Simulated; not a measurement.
# What PBE and PBE0 cost for Pt3P

Pt3P has 4 atoms, and is taken here as neutral and with spin multiplicity 2. A run at the PBE0-D4/def2-TZVPD level (172 basis functions) took 8.5 s, on 4 threads of an AMD EPYC 7B13 (Zen 3), building on an earlier run. Every run below took under ten seconds.

Neighbour distances: Pt–Pt 2.73 Å, Pt–P 2.21 to 2.23 Å. Single points, computed with an electronic-structure code. Settings: def2-TZVPD (172 functions); unrestricted; no search from other starts; core potential; started from an earlier run. Each run used 4 threads of an AMD EPYC 7B13 (Zen 3).
- PBE-D4: 4.8 s; energy −699.48932 hartree
- r²SCAN-D4: 9.5 s; energy −699.61220 hartree
- PBE0-D4: 8.5 s; energy −699.31443 hartree

No ratio to PBE-D4 is drawn for r²SCAN-D4 or PBE0-D4, because of a start from an earlier run.

The PBE0-D4 run was launched with `dft run in.yaml --threads 4 --pin off --events-out ev --progress --plain --max-ram 3916MiB`.

Times are wall-clock times, each measured once on a shared host, where other jobs can slow it. The program was a development build of December 2026, and later builds may differ in speed. Results belong to these settings; their convergence is not shown here.
